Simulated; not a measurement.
How long does r²SCAN take for AlSiNH3?

AlSiNH3 (SMILES N#[Si][AlH3-]) has 6 atoms, and is taken here with a charge of −1 and with spin multiplicity 1. A run at the r²SCAN-D4/def2-SVPD level (92 basis functions) took 1.4 s, on 1 thread of an Intel Xeon Platinum 8488C (Sapphire Rapids). Every run below took under ten seconds.

Neighbour distances: Al–Si 2.43 Å, Si–N 1.57 Å, Al–H 1.64 Å. Single points, run with an electronic-structure code. Hardware for each run: 1 thread of an Intel Xeon Platinum 8488C (Sapphire Rapids).

Method     Basis                     Energy (hartree)  Wall time  Notes
r²SCAN-D4  def2-SVPD (92 functions)  −588.16488        1.4 s      no search from other starts
HF         STO-3G (26 functions)     −579.83677        0.14 s

No ratio is drawn from the two times, since the runs differ in settings.

The r²SCAN-D4/def2-SVPD run was launched with:
    dft run input.yaml --threads 1 --pin off --max-ram 2610MiB --events-out events.jsonl --progress --plain --runs-dir runs

Times are wall-clock times, each measured once on a shared host, where other jobs can slow it. The program was a development build of December 2026, and later builds may differ in speed. Unless noted, its times include a search for a lower state from other starts. Results belong to these settings; their convergence is not shown here.
